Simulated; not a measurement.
# What LDA and CCSD(T) cost for BSbN2H4S

BSbN2H4S has 9 atoms, and is taken here as neutral and with spin multiplicity 1. A run at the CCSD(T)/def2-TZVPP level (241 basis functions) needed 49 s, on 4 threads of an Intel Xeon 6975P-C (Granite Rapids). Every run below took under a minute.

Neighbour distances include: Sb–S 2.42 Å, Sb–N 2.03 Å, B–Sb 2.69 Å, B–S 1.87 Å. Single points, run with an electronic-structure code. Settings: core potential. Each one ran with 4 threads of an Intel Xeon 6975P-C (Granite Rapids).

| Method | Basis | Energy (hartree) | Correlation energy (hartree) | HOMO–LUMO gap (eV) | Dipole (D) | Wall time | Notes |
| --- | --- | --- | --- | --- | --- | --- | --- |
| LDA | def2-TZVPP (241 functions) | −772.49393 | – | 3.01 | – | 0.75 s |  |
| BLYP-D4 | def2-TZVPP (241 functions) | −775.32077 | – | 3.05 | – | 1.1 s |  |
| B97M-V | def2-TZVPP (241 functions) | −775.29403 | – | 3.58 | – | 3.9 s |  |
| r²SCAN-D4 | def2-TZVPP (241 functions) | −775.39411 | – | 3.52 | 2.58 | 2.5 s | also forces |
| HSE06-D4 | def2-TZVPP (241 functions) | −775.09936 | – | 4.25 | – | 1.9 s |  |
| PBE0-D4 | def2-TZVPP (241 functions) | −775.11605 | – | 5.01 | – | 1.8 s |  |
| r²SCANh-D4 | def2-TZVPP (241 functions) | −775.37267 | – | 4.22 | – | 2.8 s |  |
| PBE-QIDH | def2-TZVPP (241 functions) | −774.80240 | – | – | – | 3.3 s | 12 frozen orbitals |
| MP2 | def2-QZVPP (443 functions) | −774.23798 | −1.32423 | – | – | 11 s | 12 frozen orbitals |
| RPA@PBE | def2-TZVPP (241 functions) | −774.40810 | −1.57786 | – | – | 3.8 s | 12 frozen orbitals |
| CCSD(T) | def2-TZVPP (241 functions) | −773.98913 | −1.09566 | – | – | 49 s | 12 frozen orbitals |

On like hardware and at like settings, PBE-QIDH/def2-TZVPP took about 3.0 times as long as BLYP-D4/def2-TZVPP, RPA@PBE/def2-TZVPP about 3.4 times and CCSD(T)/def2-TZVPP about 45 times. No ratio to BLYP-D4/def2-TZVPP is drawn for r²SCAN-D4/def2-TZVPP or MP2/def2-QZVPP, since the runs differ in settings.

The CCSD(T)/def2-TZVPP run was launched with `dft run in.yaml --threads 4 --pin off --events-out ev --progress --plain --max-ram 10444MiB`.

Times are wall-clock times, each measured once on a host shared with other jobs, which makes it rough. The times of the program are those of a development build of December 2026. Unless noted, its times include a search for a lower state from other starts. Results belong to these settings; their convergence is not shown here.
